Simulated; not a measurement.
What PBE and PBE0 cost for C6H3O5STc

C6H3O5STc has 16 atoms, and is taken here with a charge of +1 and with spin multiplicity 2. A run at the PBE0-D4/def2-TZVP level (436 basis functions) finished in 32 s, on 6 threads of an Intel Xeon at 2.7 GHz. Every run below took under a minute.

Neighbour distances include: Tc–S 2.53 Å, Tc–C 1.94 to 2.00 Å, C–S 1.82 Å, C–O 1.14 to 1.15 Å. Single points, computed with an electronic-structure code. Settings: def2-TZVP (436 functions); unrestricted; no search from other starts; core potential. Each run used 6 threads of an Intel Xeon at 2.7 GHz.

Method     Energy (hartree)  Wall time  Notes
PBE-D4     −1084.98360       11 s       started from an earlier run
r²SCAN-D4  −1085.46228       21 s       started from an earlier run
PBE0-D4    −1084.92397       32 s

No ratio to PBE-D4 is drawn for r²SCAN-D4 or PBE0-D4, because of different settings or a start from an earlier run.

The PBE0-D4 run was launched with:
    dft run in.yaml --threads 6 --pin off --events-out ev --progress --plain --max-ram 7833MiB

Each time is the wall time of a single run on a host shared with other jobs, which makes it rough. The times of the program are those of a development build of December 2026. Results belong to these settings; their convergence is not shown here.
